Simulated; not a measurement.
# Timings for MgSnCl4: PBEsol and r²SCAN

The system is a crystal of composition MgSnCl4. A relaxation of cell and atoms at the r²SCAN+rVV10 level (6 atoms, 4×6×4 k mesh) needed 1.8 min, on 2 threads of an Arm Neoverse V1.

Starting cell: 6 atoms, space group P2/m, edges of 6.127, 3.886 and 6.437 Å, angles of 90°, 90.2° and 90°, 25.54 Å³ per atom. Relaxation of cell and atoms, run with an electronic-structure code. Further output: fields on a grid. Settings: plane waves to 500 eV with PAW; a 4×6×4 k mesh; no spin polarisation. r²SCAN+rVV10 took 1.8 min on 2 threads of an Arm Neoverse V1. Result: relaxed volume 25.43 Å³/atom, gap 2.89 eV.

Starting cell: 6 atoms, space group P1, edges of 6.131, 3.899 and 6.461 Å, angles of 90.5°, 90° and 90.5°, 25.74 Å³ per atom. Relaxation of cell and atoms, computed with an electronic-structure code. Settings: plane waves to 420 eV with PAW; a 4×4×4 k mesh; no spin polarisation. PBEsol took 55 s on 2 threads of an Arm Neoverse V1. Result: relaxed volume 25.53 Å³/atom, gap 2.54 eV.

The r²SCAN+rVV10 run was launched with `dft run input.yaml --threads 2 --pin off --max-ram 2211MiB --backend cpu --events-out ev --progress --plain --runs-dir out`.

Times are wall-clock times, each measured once on a host shared with other jobs, which makes it rough. The times of the program are those of a development build of December 2026. Gaps are read on the k mesh, which can miss the band edges. The results hold for the settings shown, and need not be converged.
